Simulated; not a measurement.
# How long does PBE0 take for C6H4ClNS?

C6H4ClNS (SMILES Clc1csc2cc[nH]c12) has 13 atoms, and is taken here as neutral and with spin multiplicity 3, which need not be its ground state. A run at the PBE0/def2-SVPD level (226 basis functions) needed 20 s, on 4 threads of an Arm Neoverse V1. Every run below took under a minute.

Neighbour distances include: C–Cl 1.74 Å, C–S 1.74 to 1.75 Å, C–N 1.37 to 1.38 Å, C–C 1.38 to 1.43 Å. Single point, computed with an electronic-structure code. Settings: def2-SVPD (226 functions); unrestricted. PBE0 took 20 s on 4 threads of an Arm Neoverse V1. Result: energy −1142.98760 hartree.

Another geometry was used too. Neighbour distances include: C–Cl 1.72 Å, C–S 1.73 to 1.74 Å, C–N 1.36 to 1.37 Å, C–C 1.36 to 1.41 Å. Single point, run with an electronic-structure code. Settings: def2-SVP (154 functions); unrestricted; no search from other starts. r²SCAN-D4 took 6.9 s on 4 threads of an Arm Neoverse V1. Result: energy −1143.36144 hartree.

The PBE0/def2-SVPD run was launched with `dft run input.yaml --threads 4 --pin off --max-ram 7830MiB --events-out events.jsonl --progress --plain --runs-dir runs`.

Times are wall-clock times, each measured once on a shared host, where other jobs can slow it. The program was a development build of December 2026, and later builds may differ in speed. Unless noted, its times include a search for a lower state from other starts. The results hold for the settings shown, and need not be converged.
